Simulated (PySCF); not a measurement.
# What LDA and PBE0 cost for C7H10

C7H10 (SMILES C=CC(C=C)C=C) has 17 atoms, and is taken here as neutral and with spin multiplicity 1. An NMR calculation at the PBE0/pcSseg-1 level (169 basis functions) finished in 31 s in PySCF, on 1 thread of an Arm Neoverse V1. Every run below took under a minute.

Neighbour distances: C–C 1.32 to 1.51 Å, C–H 1.08 to 1.10 Å. NMR calculations, run with PySCF 2.14.0 (with in-house routines). Settings: density fitting. Hardware for each run: 1 thread of an Arm Neoverse V1.

| Method | Basis | Mean C shielding (ppm) | Mean H shielding (ppm) | HOMO–LUMO gap (eV) | Wall time | Notes |
| --- | --- | --- | --- | --- | --- | --- |
| LDA | aug-cc-pVDZ (251 functions) | 73.1 | 25.73 | 4.90 | 45 s |  |
| BP86 | pcSseg-1 (169 functions) | 58.6 | 26.36 | 5.06 | 50 s |  |
| PBE0 | pcSseg-1 (169 functions) | 62.3 | 26.34 | 7.19 | 31 s | also field gradients and fields on a grid |

No ratio to LDA/aug-cc-pVDZ is drawn for PBE0/pcSseg-1, since the runs differ in settings.

Each time is the wall time of a single run on a shared host, where other jobs can slow it. Results belong to these settings; their convergence is not shown here.
